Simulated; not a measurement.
# Timings for GeSiH4F: PBE, CCSD(T) and more

GeSiH4F has 7 atoms, and is taken here with a charge of +1 and with spin multiplicity 1. A run at the CCSD(T)/def2-TZVPP level (177 basis functions) finished in 88 s, on 2 threads of an Arm Neoverse N1.

Neighbour distances: Ge–Si 2.43 Å, Ge–F 1.69 Å, Ge–H 1.54 Å, Si–H 1.47 to 1.48 Å. Single points, run with an electronic-structure code. Settings: def2-TZVPP (177 functions). Each one ran with 2 threads of an Arm Neoverse N1.

| Method | Energy (hartree) | Correlation energy (hartree) | HOMO–LUMO gap (eV) | Wall time | Notes |
| --- | --- | --- | --- | --- | --- |
| PBE-D4 | −2467.95304 | – | – | 3.0 s |  |
| r²SCAN-D4 | −2468.43341 | – | – | 7.0 s |  |
| B3LYP-D4 | −2468.59252 | – | – | 4.8 s |  |
| PBE0-D4 | −2468.03322 | – | 5.87 | 4.5 s |  |
| ωB97M-V | −2468.34106 | – | – | 14 s |  |
| CCSD(T) | −2466.51581 | −0.64738 | – | 88 s | 15 frozen orbitals |

On like hardware and at like settings, r²SCAN-D4 took about 2.4 times as long as PBE-D4, ωB97M-V about 4.7 times and CCSD(T) about 30 times.

The CCSD(T) run was launched with `dft run in.yaml --threads 2 --pin off --events-out ev --progress --plain --max-ram 4352MiB`.

Each time is the wall time of a single run on a host shared with other jobs, which makes it rough. The program was a development build of December 2026, and later builds may differ in speed. Unless noted, its times include a search for a lower state from other starts. Results belong to these settings; their convergence is not shown here.
